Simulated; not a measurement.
What PBEsol and r²SCAN cost for Sr8BeTi7O24

The system is a supercell of composition Sr8BeTi7O24 with a charge of −1 per cell. A run at the r²SCAN level (40 atoms, 1×1×1 shifted k mesh) needed 6.1 s, on one NVIDIA GB300 GPU and 8 threads of an Arm Neoverse V2.

Cell: 40 atoms, edges of 7.783 Å, angles of 90°, 11.79 Å³ per atom. Single point with forces, populations and analysis of states, run with an electronic-structure code. Settings: plane waves to 500 eV with PAW; a 1×1×1 shifted k mesh; spin-polarised; symmetry off. r²SCAN took 6.1 s on one NVIDIA GB300 GPU and 8 threads of an Arm Neoverse V2. Result: gap 0.14 eV, largest force 0.216 eV/Å, net moment 1.00 μB.

Starting cell: 40 atoms, edges of 7.783 Å, angles of 90°, 11.79 Å³ per atom. Its atoms' positions may differ from those above. Relaxation of the atoms, run with an electronic-structure code. Further output: populations. Settings: plane waves to 420 eV with PAW; a 1×1×1 shifted k mesh; spin-polarised; symmetry off. PBEsol took 12 s on one NVIDIA GB200 GPU and 8 threads of an Arm Neoverse V2. Result: gap 0.10 eV, net moment 1.00 μB.

The r²SCAN run was launched with:
    dft run in.yaml --threads 8 --pin off --max-ram 118750MiB --runs-dir r --events-out ev --progress --plain --backend cuda --devices 0,

Times are wall-clock times, each measured once on a shared host, where other jobs can slow it. Other jobs may have used the GPU too. The times of the program are those of a development build of December 2026. With spin, its times can include a search for a lower state. Gaps lie between the cell's highest filled and lowest empty level on the k mesh. The 1×1×1 mesh is coarse, and a denser one would cost more. Results belong to these settings; their convergence is not shown here.
